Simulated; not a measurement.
# Ge3Se: results and run times by method

Ge3Se has 4 atoms, and is taken here as neutral and with spin multiplicity 1. A run at the CCSD(T)/def2-TZVPP level (192 basis functions) needed 2.2 min, on 4 threads of an Arm Neoverse V1, building on an earlier run. Every run below took under five minutes.

Neighbour distances: Ge–Se 2.45 to 2.79 Å, Ge–Ge 2.48 Å. Single points, run with an electronic-structure code. Settings: no search from other starts. Each one ran with 4 threads of an Arm Neoverse V1.

| Method | Basis | Energy (hartree) | Correlation energy (hartree) | HOMO–LUMO gap (eV) | Wall time | Notes |
| --- | --- | --- | --- | --- | --- | --- |
| PBE-D4 | def2-TZVP (192 functions) | −8631.36734 | – | 1.66 | 2.4 s | started from an earlier run |
| r²SCAN-D4 | def2-TZVP (192 functions) | −8632.60310 | – | 1.85 | 6.0 s | started from an earlier run |
| HF | 6-31G (108 functions) | −8624.57485 | – | 6.97 | 1.5 s |  |
| B3LYP-D4 | 6-31G (108 functions) | −8631.37593 | – | 2.65 | 2.1 s |  |
| PBE0-D4 | def2-TZVP (192 functions) | −8631.58124 | – | 3.04 | 7.5 s | started from an earlier run |
| ωB97X-V | def2-TZVP (192 functions) | −8631.81528 | – | 6.70 | 13 s | started from an earlier run |
| MP2 | def2-TZVP (192 functions) | −8626.95911 | −0.96918 | – | 6.5 s | 36 frozen orbitals; started from an earlier run |
| RPA@PBE | def2-TZVP (192 functions) | −8627.32656 | −1.42958 | – | 5.5 s | 36 frozen orbitals; started from an earlier run |
| CCSD(T) | def2-TZVPP (192 functions) | −8626.99788 | −1.00794 | – | 2.2 min | 36 frozen orbitals; started from an earlier run |

At the same numerical settings on the same kind of machine, B3LYP-D4/6-31G took about 1.4 times as long as HF/6-31G. No ratio to HF/6-31G is drawn for the other higher levels, since the runs differ in settings.

The CCSD(T)/def2-TZVPP run was launched with `dft run in.yaml --threads 4 --pin off --events-out ev --progress --plain --max-ram 4787MiB`.

Each time is the wall time of a single run on a shared host, where other jobs can slow it. The times of the program are those of a development build of December 2026. Results belong to these settings; their convergence is not shown here.
